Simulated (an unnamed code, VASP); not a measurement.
# TiO2: results and run times by method

The system is a crystal of composition TiO2. A run at the HSE06 level (12 atoms, 4×4×4 k mesh) finished in 96 s in the unnamed code, on one NVIDIA H100 GPU and 2 threads of an AMD EPYC 7R13 (Zen 3).

Cell: 12 atoms, space group Pbcn, edges of 4.546, 5.513 and 4.894 Å, angles of 90°, 10.22 Å³ per atom. Single points with forces, stress and bands on a path, run with the unnamed code. Settings: no spin polarisation. Hardware for each run: one NVIDIA H100 GPU and 2 threads of an AMD EPYC 7R13 (Zen 3).

| Method | Basis | k mesh | Gap (eV) | Pressure (GPa) | Largest force (eV/Å) | Wall time | Notes |
| --- | --- | --- | --- | --- | --- | --- | --- |
| PBE | PAW, 420 eV | 6×6×6 | 2.67 | 5.3 | 0.032 | 12 s |  |
| r²SCAN | PAW, 500 eV | 6×6×6 | 3.05 | 0.0 | 0.001 | 9.9 s | also fields on a grid |
| HSE06 | PAW, 420 eV | 4×4×4 | 4.20 | −2.9 | 0.065 | 96 s |  |
| PBE0 | PAW, 420 eV | 4×4×4 | 4.95 | −3.0 | 0.065 | 68 s |  |

No ratio to PBE is drawn for r²SCAN, HSE06 or PBE0, since the runs differ in settings.

Starting cell: 12 atoms, space group Pbcn, edges of 4.545, 5.520 and 4.909 Å, angles of 90°, 10.26 Å³ per atom. Relaxations of cell and atoms, computed with VASP 6.6.1. Settings: plane waves to 600 eV with PAW (O, Ti_sv); no spin polarisation.

| Method | k mesh | Relaxed volume (Å³/atom) | Gap (eV) |
| --- | --- | --- | --- |
| PBE | 4×4×4 | 10.48 | 2.57 |
| r²SCAN | 6×4×6 | 10.25 | 3.01 |

Each step of the r²SCAN (VASP) run was launched with `mpirun -np 1 vasp_std > vasp.out`.

Each time is the wall time of a single run on a shared host, where other jobs can slow it. Other jobs may have used the GPU too. The times of the unnamed code are those of a development build of December 2026. Gaps are read on the k mesh, which can miss the band edges. The results hold for the settings shown, and need not be converged.
